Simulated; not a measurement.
Si9: results and run times by method

Si9 has 9 atoms, and is taken here with a charge of +1 and with spin multiplicity 4, which need not be its ground state. A run at the CCSD(T)/def2-SVP level (162 basis functions) needed 56 s, on 4 threads of an Arm Neoverse V2, building on an earlier run. Every run below took under five minutes.

Neighbour distances: Si–Si 2.43 to 2.68 Å. Single points, computed with an electronic-structure code. Settings: unrestricted; no search from other starts; started from an earlier run. Each one ran with 4 threads of an Arm Neoverse V2.

Method      Basis                      Energy (hartree)  Correlation energy (hartree)  Wall time  Notes
PBE-D4      def2-TZVP (333 functions)  −2603.96996       –                             13 s
r²SCAN-D4   def2-TZVP (333 functions)  −2604.98973       –                             33 s
HF          def2-TZVP (333 functions)  −2600.01915       –                             2.5 min
PBE0-D4     def2-TZVP (333 functions)  −2604.16106       –                             44 s
r²SCAN0-D4  def2-TZVP (333 functions)  −2604.93675       –                             61 s
CCSD(T)     def2-SVP (162 functions)   −2600.04557       −0.94689                      56 s       45 frozen orbitals

No ratio to PBE-D4/def2-TZVP is drawn for the higher levels, because of different settings or a start from an earlier run. ⟨S²⟩ of the unrestricted determinant reaches 4.04, against 3.75 for a pure spin state.

The CCSD(T)/def2-SVP run was launched with:
    dft run in.yaml --threads 4 --pin off --events-out ev --progress --plain --max-ram 6963MiB

Each time is the wall time of a single run on a host shared with other jobs, which makes it rough. The times of the program are those of a development build of December 2026. Results belong to these settings; their convergence is not shown here.
